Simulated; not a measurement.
Timings for Ge23H32: PBE and PBE0

Ge23H32 has 55 atoms, and is taken here as neutral and with spin multiplicity 3, which need not be its ground state. A run at the PBE0-D4/def2-SVP level (896 basis functions) needed 64 s, on one NVIDIA H100 GPU and 11 threads of an AMD EPYC 7R13 (Zen 3). Every run below took under five minutes.

Neighbour distances: Ge–Ge 2.44 to 2.46 Å, Ge–H 1.55 to 1.56 Å. Single points, computed with an electronic-structure code. Settings: def2-SVP (896 functions); unrestricted; no search from other starts; density fitting. Hardware for each run: one NVIDIA H100 GPU and 11 threads of an AMD EPYC 7R13 (Zen 3).

Method   Energy (hartree)  Wall time  Notes
PBE-D4   −47777.54990      20 s       started from an earlier run
PBE0-D4  −47778.82801      64 s

No cost ratio is given, since the runs differ in settings.

The PBE0-D4 run was launched with:
    dft run in.yaml --threads 11 --pin off --events-out ev --progress --plain --max-ram 110592MiB --backend cuda --devices 0, --max-vram 75GiB

Times are wall-clock times, each measured once on a shared host, where other jobs can slow it. The program was a development build of December 2026, and later builds may differ in speed. The results hold for the settings shown, and need not be converged.
